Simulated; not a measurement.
C2H4OSTe at 8 levels of theory: results, times and hardware

C2H4OSTe (SMILES COC(=S)[TeH]) has 9 atoms, and is taken here as neutral and with spin multiplicity 1. A run at the CCSD(T)/def2-TZVPP level (241 basis functions) finished in 3.5 min, on 4 threads of an Arm Neoverse V1. Every run below took under five minutes.

Neighbour distances include: C–Te 2.12 Å, C–S 1.62 Å, C–O 1.32 to 1.42 Å, Te–H 1.67 Å. Single points, run with an electronic-structure code. Settings: core potential. Hardware for each run: 4 threads of an Arm Neoverse V1.

Method     Basis                       Energy (hartree)  Correlation energy (hartree)  HOMO–LUMO gap (eV)  Dipole (D)  Wall time  Notes
PBE-D4     def2-TZVPP (241 functions)  −819.75535        –                             3.14                3.86        2.7 s      also forces
r²SCAN-D4  def2-TZVPP (241 functions)  −820.09709        –                             3.46                4.07        5.5 s      also forces
B3LYP-D4   def2-TZVPP (241 functions)  −820.22105        –                             4.62                4.01        5.5 s      also forces
PBE0-D4    def2-TZVPP (241 functions)  −819.80156        –                             5.01                –           3.3 s
ωB97X-V    def2-TZVPP (241 functions)  −819.96688        –                             9.26                –           8.5 s
B2PLYP     def2-TZVPP (241 functions)  −819.67453        –                             –                   –           7.0 s      12 frozen orbitals
MP2        def2-QZVPP (443 functions)  −818.92704        −1.42546                      –                   –           23 s       12 frozen orbitals
CCSD(T)    def2-TZVPP (241 functions)  −818.74260        −1.26132                      –                   –           3.5 min    12 frozen orbitals

At the same numerical settings on the same kind of machine, r²SCAN-D4/def2-TZVPP took about 2.1 times as long as PBE-D4/def2-TZVPP, and B3LYP-D4/def2-TZVPP about 2.1 times. No ratio to PBE-D4/def2-TZVPP is drawn for the other higher levels, since the runs differ in settings.

The CCSD(T)/def2-TZVPP run was launched with:
    dft run in.yaml --threads 4 --pin off --events-out ev --progress --plain --max-ram 10444MiB

Times are wall-clock times, each measured once on a host shared with other jobs, which makes it rough. The program was a development build of December 2026, and later builds may differ in speed. Unless noted, its times include a search for a lower state from other starts. Results belong to these settings; their convergence is not shown here.
